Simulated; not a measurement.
# The cost of calculations on Al3H11O10

Al3H11O10 has 24 atoms, and is taken here as neutral and with spin multiplicity 3, which need not be its ground state. A run at the PBE0-D4/def2-SVP level (249 basis functions) finished in 52 s, on 4 threads of an Arm Neoverse V2. Every run below took under a minute.

Neighbour distances: Al–Al 2.88 Å, Al–O 1.73 to 1.96 Å, O–H 0.97 to 1.03 Å. Single points, computed with an electronic-structure code. Settings: def2-SVP (249 functions); unrestricted; no search from other starts. Hardware for each run: 4 threads of an Arm Neoverse V2.
- PBE-D4 (started from an earlier run): 16 s; energy −1484.61783 hartree
- PBE0-D4: 52 s; energy −1484.65125 hartree

No cost ratio is given, since the runs differ in settings.

The PBE0-D4 run was launched with `dft run in.yaml --threads 4 --pin off --events-out ev --progress --plain --max-ram 6963MiB`.

Each time is the wall time of a single run on a shared host, where other jobs can slow it. The program was a development build of December 2026, and later builds may differ in speed. Results belong to these settings; their convergence is not shown here.
